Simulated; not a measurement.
# How long does r²SCAN take for NaLiMg6?

The system is a crystal of composition NaLiMg6. A run at the r²SCAN level (8 atoms, 6×6×6 k mesh) finished in 1.7 min, on 2 threads of an Arm Neoverse N1. Every run below took under five minutes.

Cell: 8 atoms, space group Amm2, edges of 5.241, 6.441 and 6.441 Å, angles of 60.1°, 90° and 90°, 23.55 Å³ per atom. Single points with forces, stress, Bader charges and fields on a grid, run with an electronic-structure code. Settings: plane waves to 500 eV with PAW; a 6×6×6 k mesh; no spin polarisation. Each one ran with 2 threads of an Arm Neoverse N1.

| Method | Gap (eV) | Pressure (GPa) | Largest force (eV/Å) | Wall time |
| --- | --- | --- | --- | --- |
| PBE | none | 0.1 | 0.080 | 74 s |
| r²SCAN | none | −0.3 | 0.102 | 1.7 min |

No cost ratio is given, since the runs differ in settings.

The r²SCAN run was launched with `dft run input.yaml --threads 2 --pin off --max-ram 4096MiB --backend cpu --events-out ev --progress --plain --runs-dir out`.

Each time is the wall time of a single run on a shared host, where other jobs can slow it. The times of the program are those of a development build of December 2026. The results hold for the settings shown, and need not be converged.
